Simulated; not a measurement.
# What PBE and RPA@HF cost for C4H11Ga

C4H11Ga has 16 atoms, and is taken here as neutral and with spin multiplicity 3, which need not be its ground state. A run at the RPA@HF/cc-pVTZ level (317 basis functions) took 3.5 min, on 4 threads of an Arm Neoverse V1. Every run below took under five minutes.

Neighbour distances: Ga–C 1.99 Å, C–C 1.53 Å, Ga–H 1.60 Å, C–H 1.11 to 1.12 Å. Single points, run with an electronic-structure code. Settings: def2-TZVP (238 functions); unrestricted; no search from other starts. Each run used 2 threads of an AMD EPYC 7R13 (Zen 3).

| Method | Energy (hartree) | Wall time | Notes |
| --- | --- | --- | --- |
| PBE-D4 | −2083.27578 | 6.5 s | started from an earlier run |
| r²SCAN-D4 | −2083.67925 | 15 s | started from an earlier run |
| PBE0-D4 | −2083.33664 | 20 s |  |

No ratio to PBE-D4 is drawn for r²SCAN-D4 or PBE0-D4, because of different settings or a start from an earlier run.

Another geometry was used too. Neighbour distances: Ga–C 1.98 Å, C–C 1.52 Å, Ga–H 1.58 Å, C–H 1.09 to 1.10 Å. Single point, computed with an electronic-structure code. Settings: cc-pVTZ (317 functions); restricted open-shell. RPA@HF (13 frozen orbitals) took 3.5 min on 4 threads of an Arm Neoverse V1. Result: energy −2082.11033 hartree, correlation energy −1.08145 hartree.

The RPA@HF/cc-pVTZ run was launched with `dft run in.yaml --threads 4 --pin off --events-out ev --progress --plain --max-ram 11315MiB`.

Times are wall-clock times, each measured once on a shared host, where other jobs can slow it. The times of the program are those of a development build of December 2026. Unless noted, its times include a search for a lower state from other starts. Results belong to these settings; their convergence is not shown here.
